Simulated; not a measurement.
# CH7InOSi at 11 levels of theory: results, times and hardware

CH7InOSi (SMILES [SiH3]C[O][InH2]) has 11 atoms, and is taken here as neutral and with spin multiplicity 1. A run at the CCSD(T)/def2-TZVPP level (252 basis functions) took 5.3 min, on 4 threads of an Arm Neoverse N1.

Neighbour distances include: In–O 1.99 Å, Si–C 1.89 Å, C–O 1.40 Å, In–H 1.70 to 1.71 Å. Single points, computed with an electronic-structure code. Settings: core potential. Hardware for each run: 4 threads of an Arm Neoverse N1.

| Method | Basis | Energy (hartree) | Correlation energy (hartree) | HOMO–LUMO gap (eV) | Dipole (D) | Wall time | Notes |
| --- | --- | --- | --- | --- | --- | --- | --- |
| BLYP-D4 | def2-TZVPP (252 functions) | −597.11698 | – | 3.33 | – | 4.1 s |  |
| revPBE-D4 | def2-TZVPP (252 functions) | −597.16305 | – | 3.45 | – | 3.8 s |  |
| B97M-V | def2-TZVPP (252 functions) | −597.09867 | – | 3.74 | – | 18 s |  |
| r²SCAN-D4 | def2-TZVPP (252 functions) | −597.17035 | – | 3.89 | 1.12 | 8.5 s | also forces |
| HSE06-D4 | def2-TZVPP (252 functions) | −596.92167 | – | 4.63 | – | 6.5 s |  |
| PBE0-D4 | def2-TZVPP (252 functions) | −596.93662 | – | 5.38 | – | 6.0 s |  |
| r²SCANh-D4 | def2-TZVPP (252 functions) | −597.14795 | – | 4.62 | – | 9.0 s |  |
| B2PLYP | def2-TZVPP (252 functions) | −596.76025 | – | – | – | 11 s | 11 frozen orbitals |
| MP2 | def2-QZVPP (476 functions) | −596.05200 | −1.06632 | – | – | 35 s | 11 frozen orbitals |
| RPA@PBE | def2-TZVPP (252 functions) | −596.26535 | −1.36705 | – | – | 13 s | 11 frozen orbitals |
| CCSD(T) | def2-TZVPP (252 functions) | −595.87426 | −0.90520 | – | – | 5.3 min | 11 frozen orbitals |

With matching settings and hardware, B2PLYP/def2-TZVPP took about 2.7 times as long as BLYP-D4/def2-TZVPP, RPA@PBE/def2-TZVPP about 3.2 times and CCSD(T)/def2-TZVPP about 78 times. No ratio to BLYP-D4/def2-TZVPP is drawn for r²SCAN-D4/def2-TZVPP or MP2/def2-QZVPP, since the runs differ in settings.

The CCSD(T)/def2-TZVPP run was launched with `dft run in.yaml --threads 4 --pin off --events-out ev --progress --plain --max-ram 10444MiB`.

Each time is the wall time of a single run on a host shared with other jobs, which makes it rough. The times of the program are those of a development build of December 2026. Unless noted, its times include a search for a lower state from other starts. Results belong to these settings; their convergence is not shown here.
